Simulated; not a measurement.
# How long does r²SCAN take for CHFGaZn?

CHFGaZn (SMILES [CH][Ga]([F])[Zn]) has 5 atoms, and is taken here as neutral and with spin multiplicity 2. A run at the r²SCAN-D4/def2-SVP level (96 basis functions) finished in 4.8 s, on 2 threads of an Arm Neoverse V2. Every run below took under a minute.

Neighbour distances: Zn–Ga 2.64 Å, Ga–F 1.84 Å, Ga–C 1.98 Å, C–H 1.12 Å. Single points, computed with an electronic-structure code. Settings: unrestricted. Hardware for each run: 2 threads of an Arm Neoverse V2.

| Method | Basis | Energy (hartree) | Wall time | Notes |
| --- | --- | --- | --- | --- |
| r²SCAN-D4 | def2-SVP (96 functions) | −3841.97454 | 4.8 s | no search from other starts |
| HF | STO-3G (47 functions) | −3794.31270 | 24 s |  |

No cost ratio is given, since the runs differ in settings. ⟨S²⟩ of the unrestricted determinant reaches 3.55, against 0.75 for a pure spin state.

The r²SCAN-D4/def2-SVP run was launched with `dft run input.yaml --threads 2 --pin off --max-ram 4350MiB --events-out events.jsonl --progress --plain --runs-dir runs`.

Times are wall-clock times, each measured once on a shared host, where other jobs can slow it. The program was a development build of December 2026, and later builds may differ in speed. Unless noted, its times include a search for a lower state from other starts. Results belong to these settings; their convergence is not shown here.
